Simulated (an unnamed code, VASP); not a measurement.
# What HSE06 cost for Ga16Sb9As7

The system is an interface cell of composition Ga16Sb9As7. A run at the HSE06 level (32 atoms, 4×4×1 k mesh) took 94 s in the unnamed code, on one NVIDIA H100 GPU and 4 threads of an AMD EPYC 7R13 (Zen 3).

Cell: 32 atoms, edges of 4.002, 4.002 and 49.067 Å, angles of 90°. Single points with forces, populations and analysis of states, run with the unnamed code. Settings: a 4×4×1 k mesh; no spin polarisation. Each one ran with one NVIDIA H100 GPU and 4 threads of an AMD EPYC 7R13 (Zen 3).

| Method | Basis | Gap (eV) | Largest force (eV/Å) | Wall time |
| --- | --- | --- | --- | --- |
| r²SCAN | PAW, 500 eV | 0.29 | 0.046 | 8.1 s |
| HSE06 | PAW, 420 eV | 0.64 | 0.069 | 94 s |

No ratio is drawn from the two times, since the runs differ in settings.

The cell is the same as above. Single point with forces, stress and fields on a grid, run with VASP 6.6.1. Settings: plane waves to 400 eV with PAW (As, Ga_d, Sb); a 6×6×1 k mesh; no spin polarisation. PBEsol result: no gap, largest force 0.012 eV/Å.

The HSE06 run was launched with `dft run in.yaml --threads 4 --pin off --max-ram 42750MiB --runs-dir r --events-out ev --progress --plain --backend cuda --devices 0, --max-vram 37GiB`.

Each time is the wall time of a single run on a shared host, where other jobs can slow it. Other jobs may have used the GPU too. The unnamed code was a development build of December 2026, and later builds may differ in speed. Gaps lie between the cell's highest filled and lowest empty level on the k mesh. Results belong to these settings; their convergence is not shown here.
